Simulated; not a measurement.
# How long does CCSD(T) take for WB6?

WB6 has 7 atoms, and is taken here with a charge of +1 and with spin multiplicity 2. A run at the CCSD(T)/def2-SVP level (116 basis functions) took 17 s, on 4 threads of an AMD EPYC 9R45 (Zen 5), building on an earlier run.

Neighbour distances: W–B 2.01 to 2.28 Å, B–B 1.54 to 1.74 Å. Single points, run with an electronic-structure code. Settings: unrestricted; no search from other starts; core potential; started from an earlier run. Each run used 4 threads of an AMD EPYC 9R45 (Zen 5).

| Method | Basis | Energy (hartree) | Correlation energy (hartree) | Wall time | Notes |
| --- | --- | --- | --- | --- | --- |
| PBE-D4 | def2-TZVP (226 functions) | −215.48458 | – | 2.2 s | also forces |
| r²SCAN-D4 | def2-TZVP (226 functions) | −215.59836 | – | 8.5 s |  |
| PBE0-D4 | def2-TZVP (226 functions) | −215.42848 | – | 6.5 s |  |
| ωB97M-V | def2-TZVP (226 functions) | −215.46483 | – | 19 s |  |
| ωB97X-V | def2-TZVP (226 functions) | −215.52406 | – | 19 s |  |
| B2PLYP | def2-TZVP (226 functions) | −215.34534 | – | 5.0 s | 6 frozen orbitals |
| MP2 | def2-TZVP (226 functions) | −214.77499 | −0.85202 | 2.7 s | 6 frozen orbitals |
| CCSD(T) | def2-SVP (116 functions) | −214.57716 | −0.83170 | 17 s | 6 frozen orbitals |

No ratio to PBE-D4/def2-TZVP is drawn for the higher levels, since the runs differ in settings. ⟨S²⟩ of the unrestricted determinant reaches 3.02, against 0.75 for a pure spin state. The T1 diagnostic reaches 0.093, so coupled cluster is less dependable here than usual.

The CCSD(T)/def2-SVP run was launched with `dft run in.yaml --threads 4 --pin off --events-out ev --progress --plain --max-ram 4787MiB`.

Each time is the wall time of a single run on a host shared with other jobs, which makes it rough. The times of the program are those of a development build of December 2026. Results belong to these settings; their convergence is not shown here.
